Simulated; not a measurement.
# CH5SSi at 6 levels of theory: results, times and hardware

CH5SSi (SMILES [SiH3][CH-]S) has 8 atoms, and is taken here with a charge of −1 and with spin multiplicity 1. A run at the CCSD(T)/def2-TZVPPD level (221 basis functions) needed 63 s, on 2 threads of an Arm Neoverse V2. Every run below took under five minutes.

Neighbour distances include: C–S 1.73 Å, Si–C 1.78 Å, S–H 1.38 Å, Si–H 1.51 to 1.53 Å. Single points, computed with an electronic-structure code. Settings: def2-TZVPPD (221 functions). Each run used 2 threads of an Arm Neoverse V2.
- PBE-D4: 2.6 s; energy −728.44784 hartree
- r²SCAN-D4: 5.5 s; energy −728.74240 hartree
- B3LYP-D4: 3.4 s; energy −728.88034 hartree
- PBE0-D4: 3.3 s; energy −728.51358 hartree, HOMO–LUMO gap 3.71 eV
- ωB97M-V: 12 s; energy −728.74612 hartree
- CCSD(T) (11 frozen orbitals): 63 s; energy −727.81047 hartree, correlation energy −0.57296 hartree

At the same numerical settings on the same kind of machine, r²SCAN-D4 took about 2.2 times as long as PBE-D4, ωB97M-V about 4.5 times and CCSD(T) about 25 times.

The CCSD(T) run was launched with `dft run in.yaml --threads 2 --pin off --events-out ev --progress --plain --max-ram 4352MiB`.

Times are wall-clock times, each measured once on a host shared with other jobs, which makes it rough. The program was a development build of December 2026, and later builds may differ in speed. Unless noted, its times include a search for a lower state from other starts. Results belong to these settings; their convergence is not shown here.
